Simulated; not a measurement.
# What PBEsol and r²SCAN cost for B2SnSe4

The system is a crystal of composition B2SnSe4. A relaxation of cell and atoms at the r²SCAN+rVV10 level (7 atoms, 8×8×8 k mesh) needed 1.9 min, on 4 threads of an Arm Neoverse V1. Every run below took under five minutes.

Starting cell: 7 atoms, space group R-3m, edges of 14.458 Å, angles of 13.1°, 19.23 Å³ per atom. Relaxation of cell and atoms, run with an electronic-structure code. Settings: plane waves to 500 eV with PAW; an 8×8×8 k mesh; no spin polarisation. r²SCAN+rVV10 took 1.9 min on 4 threads of an Arm Neoverse V1. Result: relaxed volume 19.45 Å³/atom, no gap.

Starting cell: 7 atoms, space group P1, edges of 14.343, 14.362 and 14.381 Å, angles of 13.3°, 13.2° and 13.3°, 19.32 Å³ per atom. Relaxation of cell and atoms, run with an electronic-structure code. Settings: plane waves to 420 eV with PAW; a 6×6×6 k mesh; no spin polarisation. PBEsol took 2.5 min on 4 threads of an Arm Neoverse V1. Result: relaxed volume 19.24 Å³/atom, no gap.

The r²SCAN+rVV10 run was launched with `dft run input.yaml --threads 4 --pin off --max-ram 4608MiB --backend cpu --events-out ev --progress --plain --runs-dir out`.

Times are wall-clock times, each measured once on a shared host, where other jobs can slow it. The program was a development build of December 2026, and later builds may differ in speed. The results hold for the settings shown, and need not be converged.
